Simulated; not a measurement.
# The cost of calculations on AgGaO2

The system is a crystal of composition AgGaO2. A relaxation of cell and atoms at the r²SCAN level (4 atoms, 15×15×15 k mesh) finished in 3.4 min, on 1 thread of an Arm Neoverse V2. Every run below took under five minutes.

Starting cell: 4 atoms, space group R-3m, edges of 6.501 Å, angles of 27°, 12.45 Å³ per atom. Relaxations of cell and atoms, computed with an electronic-structure code. Settings: a 15×15×15 k mesh; no spin polarisation. Each run used 1 thread of an Arm Neoverse V2.

| Method | Basis | Relaxed volume (Å³/atom) | Gap (eV) | Wall time |
| --- | --- | --- | --- | --- |
| PBE | PAW, 420 eV | 12.48 | 0.55 | 1.7 min |
| r²SCAN | PAW, 500 eV | 11.97 | 1.10 | 3.4 min |

No ratio is drawn from the two times, since the runs differ in settings.

The r²SCAN run was launched with `dft run input.yaml --threads 1 --pin off --max-ram 2560MiB --backend cpu --events-out ev --progress --plain --runs-dir out`.

Each time is the wall time of a single run on a host shared with other jobs, which makes it rough. The program was a development build of December 2026, and later builds may differ in speed. Gaps are read on the k mesh, which can miss the band edges. The results hold for the settings shown, and need not be converged.
